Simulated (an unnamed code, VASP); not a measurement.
# What r²SCAN cost for ScAu2

The system is a crystal of composition ScAu2. A relaxation of cell and atoms at the r²SCAN level (3 atoms, 5×5×5 k mesh) finished in 20 s in the unnamed code, on 1 thread of an Intel Xeon 6975P-C (Granite Rapids).

Starting cell: 3 atoms, space group Fm-3m, edges of 4.186 Å, angles of 60°, 17.29 Å³ per atom. Relaxation of cell and atoms, computed with the unnamed code. Further output: fields on a grid. Settings: plane waves to 500 eV with PAW; a 5×5×5 k mesh; no spin polarisation. r²SCAN took 20 s on 1 thread of an Intel Xeon 6975P-C (Granite Rapids). Result: relaxed volume 21.83 Å³/atom, no gap.

Another cell: 3 atoms, space group Fm-3m, edges of 4.070 Å, angles of 60°, 15.90 Å³ per atom. Single point, run with VASP 6.6.1. Settings: plane waves to 500 eV with PAW (Au, Sc_sv); a 10×10×10 k mesh; no spin polarisation; PBE. Result: no gap, pressure 63.3 GPa.

The r²SCAN run was launched with `dft run input.yaml --threads 1 --pin off --max-ram 2560MiB --backend cpu --events-out ev --progress --plain --runs-dir out`.

Times are wall-clock times, each measured once on a shared host, where other jobs can slow it. The unnamed code was a development build of December 2026, and later builds may differ in speed. Results belong to these settings; their convergence is not shown here.
